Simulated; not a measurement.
How long does HSE06 take for CaMgS2?

The system is a crystal of composition CaMgS2. A run at the HSE06 level (4 atoms, 4×4×4 k mesh) took 23 s, on 4 threads of an Arm Neoverse V1.

Cell: 4 atoms, space group P4/mmm, edges of 3.832, 3.832 and 5.510 Å, angles of 90°, 20.23 Å³ per atom. Single points with forces, stress and bands on a path, run with an electronic-structure code. Settings: no spin polarisation. Hardware for each run: 4 threads of an Arm Neoverse V1.

Method  Basis        k mesh  Gap (eV)  Pressure (GPa)  Wall time  Notes
PBE     PAW, 420 eV  6×6×6   2.16      2.0             1.5 s      also fields on a grid
r²SCAN  PAW, 500 eV  6×6×6   2.82      1.3             3.9 s      also fields on a grid
HSE06   PAW, 420 eV  4×4×4   3.16      1.2             23 s

No ratio to PBE is drawn for r²SCAN or HSE06, since the runs differ in settings.

The HSE06 run was launched with:
    dft run input.yaml --threads 4 --pin off --max-ram 3686MiB --backend cpu --events-out ev --progress --plain --runs-dir out

Each time is the wall time of a single run on a host shared with other jobs, which makes it rough. The program was a development build of December 2026, and later builds may differ in speed. Gaps are read on the k mesh, which can miss the band edges. Results belong to these settings; their convergence is not shown here.
